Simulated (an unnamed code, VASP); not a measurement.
# Timings for PbAsP3: r²SCAN

The system is a crystal of composition PbAsP3. A relaxation of cell and atoms at the r²SCAN+rVV10 level (5 atoms, 4×4×4 k mesh) took 9.1 min in VASP, with 1 MPI rank on an AMD EPYC (Zen 5).

Starting cell: 5 atoms, space group Pm-3m, edges of 5.049 Å, angles of 90°, 25.75 Å³ per atom. Relaxation of cell and atoms, run with VASP 6.6.1. Settings: plane waves to 550 eV with PAW (As, P, Pb_d); a 4×4×4 k mesh; no spin polarisation. r²SCAN+rVV10 took 9.1 min with 1 MPI rank on an AMD EPYC (Zen 5). Result: relaxed volume 26.24 Å³/atom, no gap.

The time of r²SCAN+rVV10 includes a first relaxation with PBE, which took 2.1 min.

Starting cell: 10 atoms, edges of 5.043, 5.066 and 10.008 Å, angles of 89.6°, 88.9° and 90.2°, 25.56 Å³ per atom. Relaxation of cell and atoms, run with the unnamed code. Further output: fields on a grid. Settings: plane waves to 420 eV with PAW; a 4×4×2 k mesh; no spin polarisation; PBEsol. Result: relaxed volume 23.16 Å³/atom, no gap.

Each step of the r²SCAN+rVV10 run was launched with `mpirun -np 1 vasp_std > vasp.out`.

Times are wall-clock times, each measured once on a host shared with other jobs, which makes it rough. The unnamed code was a development build of December 2026. The results hold for the settings shown, and need not be converged.
